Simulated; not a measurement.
# Timings for CH3ClCuSn: PBE0, CCSD(T) and more

CH3ClCuSn has 7 atoms, and is taken here with a charge of +1 and with spin multiplicity 1. A run at the CCSD(T)/def2-SVP level (104 basis functions) took 25 s, on 2 threads of an Intel Xeon Platinum 8259CL (Cascade Lake).

Neighbour distances include: Cu–Sn 2.91 Å, Sn–C 2.12 Å, Cu–Cl 2.34 Å, Cu–C 1.95 Å. Single points, computed with an electronic-structure code. Settings: core potential. Hardware for each run: 2 threads of an Intel Xeon Platinum 8259CL (Cascade Lake).

| Method | Basis | Energy (hartree) | Correlation energy (hartree) | HOMO–LUMO gap (eV) | Wall time | Notes |
| --- | --- | --- | --- | --- | --- | --- |
| PBE0 | def2-TZVPD (214 functions) | −2354.29670 | – | 3.86 | 15 s | also forces |
| MP2 | def2-TZVPP (229 functions) | −2352.75415 | −1.55388 | – | 19 s | 15 frozen orbitals |
| CCSD(T) | def2-SVP (104 functions) | −2351.56196 | −0.79718 | – | 25 s | 15 frozen orbitals |

No ratio to PBE0/def2-TZVPD is drawn for MP2/def2-TZVPP or CCSD(T)/def2-SVP, since the runs differ in settings.

The CCSD(T)/def2-SVP run was launched with `dft run input.yaml --threads 2 --pin off --max-ram 4350MiB --events-out events.jsonl --progress --plain --runs-dir runs`.

Times are wall-clock times, each measured once on a host shared with other jobs, which makes it rough. The times of the program are those of a development build of December 2026. Unless noted, its times include a search for a lower state from other starts. The results hold for the settings shown, and need not be converged.
